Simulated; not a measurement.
# How long does CCSD(T) take for SiN2H3?

SiN2H3 (SMILES N=[Si]=[NH2+]) has 6 atoms, and is taken here with a charge of +1 and with spin multiplicity 1. A run at the CCSD(T)/def2-TZVPP level (146 basis functions) needed 40 s, on 1 thread of an Intel Xeon at 2.5 GHz (Skylake/Cascade Lake). Every run below took under a minute.

Neighbour distances: Si–N 1.55 to 1.64 Å, N–H 1.02 Å. Single points, computed with an electronic-structure code. Each run used 1 thread of an Intel Xeon at 2.5 GHz (Skylake/Cascade Lake).

| Method | Basis | Energy (hartree) | Correlation energy (hartree) | HOMO–LUMO gap (eV) | Wall time | Notes |
| --- | --- | --- | --- | --- | --- | --- |
| PBE0 | def2-TZVPD (144 functions) | −400.28048 | – | 5.49 | 7.5 s | also forces |
| CCSD(T) | def2-TZVPP (146 functions) | −399.88020 | −0.55689 | – | 40 s | 7 frozen orbitals |

No ratio is drawn from the two times, since the runs differ in settings.

Another geometry was used too. Neighbour distances: Si–N 1.59 to 1.66 Å, N–H 1.02 Å. Single point, run with an electronic-structure code. Settings: def2-SVP (61 functions); no search from other starts. r²SCAN-D4 took 3.0 s on 1 thread of an Intel Xeon at 2.5 GHz (Skylake/Cascade Lake). Result: energy −400.20482 hartree, HOMO–LUMO gap 4.04 eV.

The CCSD(T)/def2-TZVPP run was launched with `dft run input.yaml --threads 1 --pin off --max-ram 2610MiB --events-out events.jsonl --progress --plain --runs-dir runs`.

Times are wall-clock times, each measured once on a shared host, where other jobs can slow it. The times of the program are those of a development build of December 2026. Unless noted, its times include a search for a lower state from other starts. Results belong to these settings; their convergence is not shown here.
